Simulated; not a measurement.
# Timings for C4H5FN2: HF and r²SCAN

C4H5FN2 (SMILES FCC1=NCC=N1) has 12 atoms, and is taken here as neutral and with spin multiplicity 1. A run at the r²SCAN-D4/def2-SVP level (123 basis functions) took 2.5 s, on 2 threads of an Intel Xeon at 2.7 GHz. Every run below took under ten seconds.

Neighbour distances: C–F 1.37 Å, C–N 1.28 to 1.43 Å, C–C 1.49 to 1.50 Å, C–H 1.07 to 1.09 Å. Single points, run with an electronic-structure code. Each one ran with 2 threads of an Intel Xeon at 2.7 GHz.
- r²SCAN-D4 (def2-SVP, 123 functions; no search from other starts): 2.5 s; energy −364.26923 hartree
- HF (STO-3G, 40 functions): 0.53 s; energy −357.99775 hartree

No ratio is drawn from the two times, since the runs differ in settings.

The r²SCAN-D4/def2-SVP run was launched with `dft run input.yaml --threads 2 --pin off --max-ram 4350MiB --events-out events.jsonl --progress --plain --runs-dir runs`.

Each time is the wall time of a single run on a host shared with other jobs, which makes it rough. The times of the program are those of a development build of December 2026. Unless noted, its times include a search for a lower state from other starts. The results hold for the settings shown, and need not be converged.
